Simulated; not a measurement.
C2H7BZn: results and run times by method

C2H7BZn (SMILES CB[CH2][ZnH]) has 11 atoms, and is taken here as neutral and with spin multiplicity 1. A run at the CCSD(T)/def2-SVP level (108 basis functions) needed 16 s, on 2 threads of an Arm Neoverse V1. Every run below took under a minute.

Neighbour distances include: Zn–C 1.99 Å, B–C 1.52 to 1.58 Å, Zn–H 1.55 Å, C–H 1.10 to 1.11 Å. Single points, run with an electronic-structure code. Each one ran with 2 threads of an Arm Neoverse V1.

Method   Basis                       Energy (hartree)  Correlation energy (hartree)  HOMO–LUMO gap (eV)  Dipole (D)  Wall time  Notes
PBE0     def2-TZVPD (225 functions)  −1884.30701       –                             6.58                0.98        9.0 s      also forces
MP2      def2-TZVPP (255 functions)  −1883.62723       −1.30722                      –                   –           6.9 s      8 frozen orbitals
CCSD(T)  def2-SVP (108 functions)    −1882.76297       −0.79943                      –                   –           16 s       8 frozen orbitals

No ratio to PBE0/def2-TZVPD is drawn for MP2/def2-TZVPP or CCSD(T)/def2-SVP, since the runs differ in settings.

The CCSD(T)/def2-SVP run was launched with:
    dft run input.yaml --threads 2 --pin off --max-ram 4350MiB --events-out events.jsonl --progress --plain --runs-dir runs

Times are wall-clock times, each measured once on a shared host, where other jobs can slow it. The times of the program are those of a development build of December 2026. Unless noted, its times include a search for a lower state from other starts. Results belong to these settings; their convergence is not shown here.
